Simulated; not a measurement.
C4H6S2Si: results and run times by method

C4H6S2Si (SMILES [SiH3]c1ccc(S)s1) has 13 atoms, and is taken here as neutral and with spin multiplicity 1. A run at the CCSD(T)/def2-SVP level (140 basis functions) took 27 s, on 2 threads of an Intel Xeon Platinum 8259CL (Cascade Lake). Every run below took under a minute.

Neighbour distances include: C–S 1.73 to 1.75 Å, Si–C 1.86 Å, C–C 1.38 to 1.42 Å, S–H 1.35 Å. Single points, computed with an electronic-structure code. Each one ran with 2 threads of an Intel Xeon Platinum 8259CL (Cascade Lake).

Method   Basis                       Energy (hartree)  Correlation energy (hartree)  Wall time  Notes
MP2      def2-TZVPP (334 functions)  −1240.13830       −1.11234                      19 s       19 frozen orbitals
CCSD(T)  def2-SVP (140 functions)    −1239.46198       −0.98888                      27 s       19 frozen orbitals

No cost ratio is given, since the runs differ in settings.

Another geometry was used too. Neighbour distances include: C–S 1.73 to 1.75 Å, Si–C 1.87 Å, C–C 1.36 to 1.41 Å, S–H 1.33 Å. Single point, computed with an electronic-structure code. Settings: def2-SVP (140 functions); no search from other starts. r²SCAN-D4 took 3.3 s on 2 threads of an Intel Xeon Platinum 8259CL (Cascade Lake). Result: energy −1241.27198 hartree, HOMO–LUMO gap 3.95 eV.

The CCSD(T)/def2-SVP run was launched with:
    dft run input.yaml --threads 2 --pin off --max-ram 5220MiB --events-out events.jsonl --progress --plain --runs-dir runs

Times are wall-clock times, each measured once on a shared host, where other jobs can slow it. The times of the program are those of a development build of December 2026. Unless noted, its times include a search for a lower state from other starts. The results hold for the settings shown, and need not be converged.
